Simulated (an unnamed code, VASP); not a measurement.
# CaTlH3 at 2 levels of theory: results, times and hardware

The system is a crystal of composition CaTlH3. A relaxation of cell and atoms at the r²SCAN+rVV10 level (10 atoms, 6×6×6 k mesh) finished in 52 s in the unnamed code, on 4 threads of an Arm Neoverse V1.

Starting cell: 10 atoms, space group I4/mcm, edges of 5.905 Å, angles of 121.1°, 121.1° and 88°, 14.30 Å³ per atom. Relaxation of cell and atoms, computed with the unnamed code. Further output: fields on a grid. Settings: plane waves to 500 eV with PAW; a 6×6×6 k mesh; no spin polarisation. r²SCAN+rVV10 took 52 s on 4 threads of an Arm Neoverse V1. Result: relaxed volume 15.07 Å³/atom, no gap.

The cell is the same as at the start above. Single point with forces, stress and fields on a grid, computed with VASP 6.6.1. Settings: plane waves to 520 eV with PAW (Ca_sv, H, Tl_d); a 6×6×6 k mesh; no spin polarisation; PBEsol. Result: no gap, pressure 0.0 GPa.

The r²SCAN+rVV10 run was launched with `dft run input.yaml --threads 4 --pin off --max-ram 4608MiB --backend cpu --events-out ev --progress --plain --runs-dir out`.

Each time is the wall time of a single run on a shared host, where other jobs can slow it. The unnamed code was a development build of December 2026, and later builds may differ in speed. The results hold for the settings shown, and need not be converged.
